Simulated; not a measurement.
# How long does B3LYP take for AlH5SO?

AlH5SO has 8 atoms, and is taken here as neutral and with spin multiplicity 1. A geometry optimisation at the B3LYP/def2-SVP level (75 basis functions) needed 8.9 s, on 1 thread of an AMD EPYC 9R45 (Zen 5). Every run below took under a minute.

Neighbour distances at the start: Al–S 2.25 Å, S–H 1.35 Å, Al–H 1.58 Å, O–H 0.97 to 0.99 Å. No bond of normal length joins AlH3S and H2O, which come within 2.60 Å. Geometry optimisation, computed with an electronic-structure code. Settings: def2-SVP (75 functions). B3LYP took 8.9 s on 1 thread of an AMD EPYC 9R45 (Zen 5). Result: energy −718.68632 hartree, dipole 4.01 D.

Neighbour distances at the start: Al–S 2.25 Å, S–H 1.36 Å, Al–H 1.59 Å, O–H 0.98 to 1.00 Å. No bond of normal length joins AlH3S and H2O, which come within 2.60 Å. Geometry optimisation, run with an electronic-structure code. Settings: def2-SVP (75 functions). PBE took 22 s on 1 thread of an Arm Neoverse V1. Result: energy −718.24093 hartree, dipole 3.40 D.

The B3LYP run was launched with `dft run input.yaml --threads 1 --pin off --max-ram 2048MiB --backend cpu --events-out ev --progress --plain --runs-dir out`.

Times are wall-clock times, each measured once on a shared host, where other jobs can slow it. The program was a development build of December 2026, and later builds may differ in speed. Unless noted, its times include a search for a lower state from other starts. The results hold for the settings shown, and need not be converged.
